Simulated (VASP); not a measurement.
# FeH8O4Cl2: results and run times by method

The system is a periodic cell of composition FeH8O4Cl2. A run at the r²SCAN level (30 atoms, 4×3×3 k mesh) needed 12 min in VASP, on one NVIDIA H100 GPU and 4 MPI ranks on an AMD EPYC 7R13 (Zen 3).

Cell: 30 atoms, space group P2_1/c, edges of 5.910, 7.170 and 8.440 Å, angles of 90°, 112.2° and 90°, 11.04 Å³ per atom. Single points with forces, stress and populations, computed with VASP 6.6.1. Settings: a 4×3×3 k mesh; spin-polarised. Each one ran with one NVIDIA H100 GPU and 4 MPI ranks on an AMD EPYC 7R13 (Zen 3).

| Method | Basis | Gap (eV) | Pressure (GPa) | Largest force (eV/Å) | Net moment (μB) | Wall time | Notes |
| --- | --- | --- | --- | --- | --- | --- | --- |
| PBEsol+U | PAW (Cl, Fe, H, O), 600 eV | 3.44 | −0.9 | 0.179 | 8.00 | 8.1 min | U = 4 eV on Fe |
| r²SCAN | PAW (Cl, Fe, H, O), 580 eV | 1.34 | −1.9 | 0.510 | 8.00 | 12 min | also field gradients |

No cost ratio is given, since the runs differ in settings. The time of r²SCAN includes a first step with PBE, which took 5.7 min. A busy host probably lengthened the runs of PBEsol+U and r²SCAN.

Each step of the r²SCAN run was launched with `mpirun -np 4 vasp_std > vasp.out`.

Each time is the wall time of a single run on a shared host, where other jobs can slow it. Other jobs may have used the GPU too. Gaps are read on the k mesh, which can miss the band edges. The results hold for the settings shown, and need not be converged.
